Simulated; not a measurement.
# C3H4CuFN2: results and run times by method

C3H4CuFN2 has 11 atoms, and is taken here with a charge of −1 and with spin multiplicity 2. A run at the B2PLYP/def2-TZVPD level (309 basis functions) finished in 12 s, on one NVIDIA H100 GPU and 2 threads of an AMD EPYC 7R13 (Zen 3), building on an earlier run.

Neighbour distances include: Cu–F 1.76 Å, Cu–C 1.86 Å, C–N 1.35 to 1.38 Å, C–C 1.36 Å. Single points, computed with an electronic-structure code. Settings: def2-TZVPD (309 functions); unrestricted; no search from other starts. Hardware for each run: one NVIDIA H100 GPU and 2 threads of an AMD EPYC 7R13 (Zen 3).
- PBE-D4 (started from an earlier run): 5.5 s; energy −1966.17926 hartree
- PBE0-D4: 17 s; energy −1966.16494 hartree
- B2PLYP (15 frozen orbitals; started from an earlier run): 12 s; energy −1966.22366 hartree

No ratio to PBE-D4 is drawn for PBE0-D4 or B2PLYP, because of different settings or a start from an earlier run. The highest filled level lies above zero in at least one run, where the extra charge is then held only by the finite basis.

The B2PLYP run was launched with `dft run in.yaml --threads 2 --pin off --events-out ev --progress --plain --max-ram 22528MiB --backend cuda --devices 0, --max-vram 18GiB`.

Times are wall-clock times, each measured once on a host shared with other jobs, which makes it rough. Other jobs may have used the GPU too. The program was a development build of December 2026, and later builds may differ in speed. Results belong to these settings; their convergence is not shown here.
